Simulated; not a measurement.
# The cost of calculations on C2NZn

C2NZn has 4 atoms, and is taken here with a charge of −1 and with spin multiplicity 1. A run at the CCSD(T)/def2-SVPD level (94 basis functions) finished in 56 s, on 1 thread of an Arm Neoverse V2. Every run below took under a minute.

Neighbour distances: Zn–C 1.91 Å, C–N 1.20 Å, C–C 1.37 Å. Single points, run with an electronic-structure code. Each run used 1 thread of an Arm Neoverse V2.

| Method | Basis | Energy (hartree) | Correlation energy (hartree) | HOMO–LUMO gap (eV) | Wall time | Notes |
| --- | --- | --- | --- | --- | --- | --- |
| PBE0 | def2-TZVPD (162 functions) | −1909.89440 | – | 1.58 | 9.9 s | also forces |
| MP2 | def2-TZVPPD (178 functions) | −1909.22826 | −1.33615 | – | 53 s | 8 frozen orbitals |
| CCSD(T) | def2-SVPD (94 functions) | −1908.34232 | −0.84167 | – | 56 s | 8 frozen orbitals |

No ratio to PBE0/def2-TZVPD is drawn for MP2/def2-TZVPPD or CCSD(T)/def2-SVPD, since the runs differ in settings. The T1 diagnostic reaches 0.046, so coupled cluster is less dependable here than usual.

The CCSD(T)/def2-SVPD run was launched with `dft run input.yaml --threads 1 --pin off --max-ram 2610MiB --events-out events.jsonl --progress --plain --runs-dir runs`.

Times are wall-clock times, each measured once on a shared host, where other jobs can slow it. The times of the program are those of a development build of December 2026. Unless noted, its times include a search for a lower state from other starts. Results belong to these settings; their convergence is not shown here.
